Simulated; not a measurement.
Timings for C2H6N2: r²SCAN and B3LYP

C2H6N2 (SMILES C=C(N)N) has 10 atoms, and is taken here as neutral and with spin multiplicity 3, which need not be its ground state. A run at the B3LYP-D3(BJ)/def2-TZVPD level (202 basis functions) finished in 2.9 s, on 2 threads of an Intel Xeon 6975P-C (Granite Rapids).

Neighbour distances: C–N 1.39 Å, C–C 1.34 Å, N–H 1.01 Å, C–H 1.08 Å. Single point, computed with an electronic-structure code. Settings: def2-TZVPD (202 functions); unrestricted; no search from other starts. B3LYP-D3(BJ) took 2.9 s on 2 threads of an Intel Xeon 6975P-C (Granite Rapids). Result: energy −189.25153 hartree.

Another geometry was used too. Neighbour distances: C–N 1.40 Å, C–C 1.33 Å, N–H 1.01 Å, C–H 1.07 Å. Single point, computed with an electronic-structure code. Settings: def2-SVP (86 functions); unrestricted; no search from other starts. r²SCAN-D4 took 4.5 s on 2 threads of an Intel Xeon at 2.5 GHz (Skylake/Cascade Lake). Result: energy −188.89838 hartree.

The B3LYP-D3(BJ)/def2-TZVPD run was launched with:
    dft run in.yaml --threads 2 --pin off --events-out ev --progress --plain --max-ram 4352MiB

Each time is the wall time of a single run on a host shared with other jobs, which makes it rough. The times of the program are those of a development build of December 2026. The results hold for the settings shown, and need not be converged.
